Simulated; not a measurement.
How long does B2GP-PLYP take for NbClF4?

NbClF4 has 6 atoms, and is taken here with a charge of −1 and with spin multiplicity 2. A run at the B2GP-PLYP/def2-SVP level (105 basis functions) took 3.9 s, on 4 threads of an Intel Xeon 6975P-C (Granite Rapids). Every run below took under ten seconds.

Neighbour distances: Nb–Cl 2.25 Å, Nb–F 1.83 to 1.86 Å. Single points, run with an electronic-structure code. Settings: unrestricted; core potential. Each run used 4 threads of an Intel Xeon 6975P-C (Granite Rapids).

Method      Basis                       Energy (hartree)  Wall time  Notes
PBE-D3(BJ)  def2-TZVPP (222 functions)  −916.59013        5.5 s      also forces
B2GP-PLYP   def2-SVP (105 functions)    −915.71322        3.9 s      9 frozen orbitals; no search from other starts

No cost ratio is given, since the runs differ in settings.

The B2GP-PLYP/def2-SVP run was launched with:
    dft run in.yaml --threads 4 --pin off --events-out ev --progress --plain --max-ram 10444MiB

Each time is the wall time of a single run on a shared host, where other jobs can slow it. The times of the program are those of a development build of December 2026. Unless noted, its times include a search for a lower state from other starts. Results belong to these settings; their convergence is not shown here.
